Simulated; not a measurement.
The cost of calculations on CH2AlClO

CH2AlClO (SMILES [Cl][Al]1[CH2][O]1) has 6 atoms, and is taken here as neutral and with spin multiplicity 1. A run at the CCSD(T)/def2-TZVPP level (174 basis functions) finished in 33 s, on 2 threads of an Arm Neoverse V1. Every run below took under a minute.

Neighbour distances include: Al–Cl 2.07 Å, Al–O 1.69 Å, Al–C 1.87 Å, C–O 1.50 Å. Single points, computed with an electronic-structure code. Each run used 2 threads of an Arm Neoverse V1.

Method     Basis                       Energy (hartree)  Correlation energy (hartree)  HOMO–LUMO gap (eV)  Dipole (D)  Wall time  Notes
BLYP-D4    def2-TZVPP (174 functions)  −817.25813        –                             3.15                –           1.8 s
revPBE-D4  def2-TZVPP (174 functions)  −817.11154        –                             3.25                –           1.8 s
B97M-V     def2-TZVPP (174 functions)  −817.07305        –                             3.69                –           8.5 s
r²SCAN-D4  def2-TZVPP (174 functions)  −817.15816        –                             3.75                1.82        4.7 s      also forces
HSE06-D4   def2-TZVPP (174 functions)  −816.86191        –                             4.53                –           3.0 s
LC-ωPBE    def2-TZVPP (174 functions)  −816.98769        –                             10.19               –           2.4 s
PBE0-D4    def2-TZVPP (174 functions)  −816.88112        –                             5.30                –           2.6 s
B2PLYP     def2-TZVPP (174 functions)  −816.94575        –                             –                   –           4.5 s      12 frozen orbitals
MP2        def2-QZVPP (314 functions)  −816.15812        −0.71637                      –                   –           12 s       12 frozen orbitals
RPA@PBE    def2-TZVPP (174 functions)  −816.42792        −1.05971                      –                   –           4.0 s      12 frozen orbitals
CCSD(T)    def2-TZVPP (174 functions)  −816.13375        −0.71714                      –                   –           33 s       12 frozen orbitals

On like hardware and at like settings, B2PLYP/def2-TZVPP took about 2.5 times as long as BLYP-D4/def2-TZVPP, RPA@PBE/def2-TZVPP about 2.2 times and CCSD(T)/def2-TZVPP about 18 times. No ratio to BLYP-D4/def2-TZVPP is drawn for r²SCAN-D4/def2-TZVPP or MP2/def2-QZVPP, since the runs differ in settings.

The CCSD(T)/def2-TZVPP run was launched with:
    dft run in.yaml --threads 2 --pin off --events-out ev --progress --plain --max-ram 4352MiB

Each time is the wall time of a single run on a shared host, where other jobs can slow it. The times of the program are those of a development build of December 2026. Unless noted, its times include a search for a lower state from other starts. Results belong to these settings; their convergence is not shown here.
